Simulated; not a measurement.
# The cost of calculations on C10H22O

C10H22O (SMILES CCCCCCCCCCO) has 33 atoms, and is taken here as neutral and with spin multiplicity 3, which need not be its ground state. A run at the r²SCAN0-D4/def2-SVPD level (399 basis functions) needed 4.2 s, on one NVIDIA H100 GPU and 10 threads of an AMD EPYC 7R13 (Zen 3).

Neighbour distances: C–O 1.41 Å, C–C 1.52 to 1.53 Å, O–H 0.96 Å, C–H 1.09 to 1.10 Å. Single points, run with an electronic-structure code. Settings: unrestricted. Each run used one NVIDIA H100 GPU and 10 threads of an AMD EPYC 7R13 (Zen 3).
- RPBE-D3(BJ)-ATM (def2-TZVPD, 608 functions; scalar-relativistic): 19 s; energy −469.81060 hartree
- r²SCAN0-D4 (def2-SVPD, 399 functions; also forces): 4.2 s; energy −468.65970 hartree, dipole 5.73 D

No cost ratio is given, since the runs differ in settings.

The r²SCAN0-D4/def2-SVPD run was launched with `dft run in.yaml --threads 10 --pin off --events-out ev --progress --plain --max-ram 110592MiB --backend cuda --devices 0, --max-vram 75GiB`.

Times are wall-clock times, each measured once on a host shared with other jobs, which makes it rough. The times of the program are those of a development build of December 2026. Unless noted, its times include a search for a lower state from other starts. Results belong to these settings; their convergence is not shown here.
